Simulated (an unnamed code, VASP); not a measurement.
Re: results and run times by method

The system is a crystal of composition Re. A run at the r²SCAN level (3 atoms, 9×9×9 k mesh) needed 32 min in VASP, with 1 MPI rank on an Intel Xeon.

Cell: 3 atoms, space group R-3m, edges of 6.887 Å, angles of 23.2°, 14.81 Å³ per atom. Single points with forces and stress, run with VASP 6.6.1. Settings: no spin polarisation.

Method  Basis             k mesh    Gap (eV)  Pressure (GPa)  Largest force (eV/Å)  Wall time  Hardware                                         Notes
PBE     PAW (Re), 520 eV  15×15×15  none      3.2             0.021                 19 min     1 MPI rank, Intel Xeon 6975P-C (Granite Rapids)
PBEsol  PAW (Re), 520 eV  15×15×15  none      −6.6            0.026                 32 min     1 MPI rank, AMD EPYC (Zen 3)                     also fields on a grid
r²SCAN  PAW (Re), 660 eV  9×9×9     none      −2.6            0.041                 32 min     1 MPI rank, Intel Xeon

No ratio to PBE is drawn for r²SCAN, since the runs differ in hardware and settings. The time of r²SCAN includes a first step with PBE, which took 8.8 min.

Starting cell: 1 atom, edges of 2.786, 2.786 and 2.738 Å, angles of 90°, 59.4° and 120°, 14.90 Å³ per atom. Relaxation of the atoms and part of the cell, run with the unnamed code. Settings: plane waves to 500 eV with PAW; a 15×15×15 k mesh; no spin polarisation; r²SCAN. Result: relaxed volume 14.99 Å³/atom, no gap.

Each step of the r²SCAN (VASP) run was launched with:
    mpirun -np 1 vasp_std > vasp.out

Each time is the wall time of a single run on a host shared with other jobs, which makes it rough. Results belong to these settings; their convergence is not shown here.
